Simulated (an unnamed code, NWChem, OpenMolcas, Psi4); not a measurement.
# C6H6: results and run times by method

C6H6 (SMILES C=C1C=CC=C1) has 12 atoms, and is taken here as neutral and with spin multiplicity 3, which need not be its ground state.

Neighbour distances: C–C 1.34 to 1.47 Å, C–H 1.08 Å. Single points, run with Psi4 1.11. Settings: def2-SVP (114 functions); unrestricted.

| Method | Energy (hartree) | Correlation energy (hartree) | Dipole (D) | Wall time | Hardware | Notes |
| --- | --- | --- | --- | --- | --- | --- |
| PBE | −231.62812 | – | 1.10 | 46 s | 1 thread, Intel Xeon 6975P-C (Granite Rapids) |  |
| M06-L | −231.90381 | – | 1.11 | 2.3 min | 1 thread, Intel Xeon Platinum 8488C (Sapphire Rapids) |  |
| r²SCAN | −231.79924 | – | 0.94 | 3.2 min | 1 thread, Intel Xeon Platinum 8375C (Ice Lake) | also forces |
| HF | −230.41461 | – | 0.60 | 6.0 s | 1 thread, Intel Xeon Platinum 8488C (Sapphire Rapids) |  |
| BHLYP | −231.79240 | – | 0.99 | 57 s | 1 thread, Intel Xeon Platinum 8488C (Sapphire Rapids) |  |
| PBE0 | −231.65897 | – | 1.02 | 86 s | 1 thread, Intel Xeon Platinum 8488C (Sapphire Rapids) | also forces |
| ωB97M-V | −231.82065 | – | 1.06 | 11 min | 1 thread, Intel Xeon Platinum 8259CL (Cascade Lake) |  |
| B2PLYP | −231.66806 | – | – | 43 s | 1 thread, Intel Xeon 6975P-C (Granite Rapids) | 6 frozen orbitals; density fitting for correlation |
| MP2 | −231.15057 | −0.73596 | – | 13 s | 1 thread, Intel Xeon Platinum 8488C (Sapphire Rapids) | 6 frozen orbitals |
| MP3 | −231.19617 | −0.78155 | – | 49 s | 1 thread, Intel Xeon Platinum 8259CL (Cascade Lake) | 6 frozen orbitals |

With matching settings and hardware, BHLYP took about 9.4 times as long as HF. No ratio to HF is drawn for the other higher levels, since the runs differ in hardware or settings.

The geometry is the same as above. Single points, computed with the unnamed code. Settings: def2-SVP (114 functions); unrestricted. Each one ran with 1 thread of an Arm Neoverse V2.

| Method | Energy (hartree) | Correlation energy (hartree) | Notes |
| --- | --- | --- | --- |
| PBE | −231.62812 | – |  |
| r²SCAN | −231.79923 | – |  |
| HF | −230.41990 | – |  |
| PBE0 | −231.65897 | – |  |
| MP2 | −231.13364 | −0.71374 | 6 frozen orbitals |
| CCSD(T) | −231.24004 | −0.82014 | 6 frozen orbitals |

No ratio to PBE is drawn for the higher levels, because of different settings or searches for a lower state. ⟨S²⟩ of the unrestricted determinant reaches 2.31, against 2.00 for a pure spin state. MP2 gives 87 % of the correlation energy of CCSD(T).

The geometry is the same as above. Single points, computed with NWChem 7.3.0. Settings: def2-SVP (114 functions); unrestricted.

| Method | Energy (hartree) | Correlation energy (hartree) | Dipole (D) | Notes |
| --- | --- | --- | --- | --- |
| revPBE | −231.87662 | – | 1.09 |  |
| r²SCAN | −231.77238 | – | 0.43 |  |
| PBE0 | −231.65897 | – | 1.02 |  |
| B2PLYP | −231.66817 | – | – | 6 frozen orbitals |
| MP2 | −231.13364 | −0.71375 | – | 6 frozen orbitals |

⟨S²⟩ of the unrestricted determinant reaches 2.31, against 2.00 for a pure spin state.

The geometry is the same as above. Single points, computed with OpenMolcas 26.06. Settings: def2-SVP (114 functions); unrestricted. Hardware for each run: 1 thread of an Arm Neoverse V1.

| Method | Energy (hartree) | Dipole (D) |
| --- | --- | --- |
| PBE | −231.62812 | 1.10 |
| r²SCAN | −231.79922 | 0.94 |
| HF | −230.41461 | 0.60 |
| B3LYP | −231.93900 | 1.10 |

The CCSD(T) run was launched with `dft run job.yaml --threads 1 --pin off --max-ram 3480MiB --events-out events.jsonl --progress --plain --runs-dir runs`.

Times are wall-clock times, each measured once on a host shared with other jobs, which makes it rough. The results hold for the settings shown, and need not be converged.
